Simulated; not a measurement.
# BSi11N16: results and run times by method

The system is a supercell of composition BSi11N16. A run at the HSE06 level (28 atoms, 1×1×1 shifted k mesh) finished in 28 s, on 8 threads of an Arm Neoverse V2, building on an earlier run. Every run below took under a minute.

Cell: 28 atoms, edges of 7.663, 7.663 and 5.852 Å, angles of 90°, 90° and 120°, 10.63 Å³ per atom. Single points with forces, computed with an electronic-structure code. Settings: a 1×1×1 shifted k mesh; spin-polarised; total moment held. Each one ran with 8 threads of an Arm Neoverse V2.
- PBE (plane waves to 550 eV with PAW (an earlier set)): 4.4 s; gap 0.22 eV, largest force 0.020 eV/Å, net moment 1.00 μB
- r²SCAN (plane waves to 500 eV with PAW (an earlier set)): 6.9 s; gap 0.27 eV, largest force 0.487 eV/Å, net moment 1.00 μB
- HSE06 (plane waves to 420 eV with PAW (an earlier set); started from an earlier run; also populations, field gradients and analysis of states): 28 s; gap 0.98 eV, largest force 1.393 eV/Å, net moment 1.00 μB

No ratio to PBE is drawn for r²SCAN or HSE06, since the runs differ in settings. At one k point in this cell, the results of HSE06 may be off.

The HSE06 run was launched with `dft run input.yaml --threads 8 --pin off --max-ram 19783MiB --backend cpu --events-out ev --progress --plain --runs-dir out`.

Times are wall-clock times, each measured once on a shared host, where other jobs can slow it. The times of the program are those of a development build of December 2026. With spin, its times can include a search for a lower state. Gaps lie between the cell's highest filled and lowest empty level on the k mesh. The 1×1×1 mesh is coarse, and a denser one would cost more. The results hold for the settings shown, and need not be converged.
